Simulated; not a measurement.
# The cost of calculations on ZrN2H4F2

ZrN2H4F2 has 9 atoms, and is taken here with a charge of −1 and with spin multiplicity 2. A run at the PBE0/def2-TZVPD level (230 basis functions) took 9.9 s, on 2 threads of an Arm Neoverse V1.

Neighbour distances: Zr–F 1.92 Å, Zr–N 2.02 to 2.03 Å, N–H 1.01 Å. Single point with forces, computed with an electronic-structure code. Settings: def2-TZVPD (230 functions); restricted open-shell; density fitting; core potential. B97 took 46 s on 4 threads of an Arm Neoverse V2. Result: energy −358.91735 hartree.

Another geometry was used too. Neighbour distances: Zr–F 1.92 Å, Zr–N 2.02 to 2.03 Å, N–H 1.02 Å. Single point, computed with an electronic-structure code. Settings: def2-TZVPD (230 functions); unrestricted; no search from other starts; core potential. PBE0 took 9.9 s on 2 threads of an Arm Neoverse V1. Result: energy −358.69594 hartree.

The PBE0 run was launched with `dft run input.yaml --threads 2 --pin off --max-ram 5220MiB --events-out events.jsonl --progress --plain --runs-dir runs`.

Times are wall-clock times, each measured once on a host shared with other jobs, which makes it rough. The program was a development build of December 2026, and later builds may differ in speed. Unless noted, its times include a search for a lower state from other starts. The results hold for the settings shown, and need not be converged.
